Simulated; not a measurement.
Timings for C2H8FGaSn: CCSD and B97

C2H8FGaSn has 13 atoms, and is taken here with a charge of +1 and with spin multiplicity 2. A run at the B97/def2-mTZVPP level (174 basis functions) took 17 s, on 4 threads of an Intel Xeon Platinum 8375C (Ice Lake).

Neighbour distances include: Sn–F 1.93 Å, Sn–C 2.14 Å, Ga–C 1.97 Å, C–C 1.53 Å. Single point with forces, computed with an electronic-structure code. Settings: def2-mTZVPP (174 functions); unrestricted; scalar-relativistic; core potential. B97 took 17 s on 4 threads of an Intel Xeon Platinum 8375C (Ice Lake). Result: energy −2334.78854 hartree.

Another geometry was used too. Neighbour distances include: Sn–F 1.94 Å, Sn–C 2.23 Å, Ga–C 1.86 Å, C–C 1.68 Å. The geometry need not be a minimum. Single point, run with an electronic-structure code. Settings: STO-3G (68 functions); unrestricted. CCSD (30 frozen orbitals) took 91 s on 4 threads of an Intel Xeon Platinum 8375C (Ice Lake). Result: energy −8041.81373 hartree, correlation energy −0.27660 hartree.

The B97/def2-mTZVPP run was launched with:
    dft run in.yaml --threads 4 --pin off --events-out ev --progress --plain --max-ram 10444MiB

Times are wall-clock times, each measured once on a host shared with other jobs, which makes it rough. The times of the program are those of a development build of December 2026. Unless noted, its times include a search for a lower state from other starts. Results belong to these settings; their convergence is not shown here.
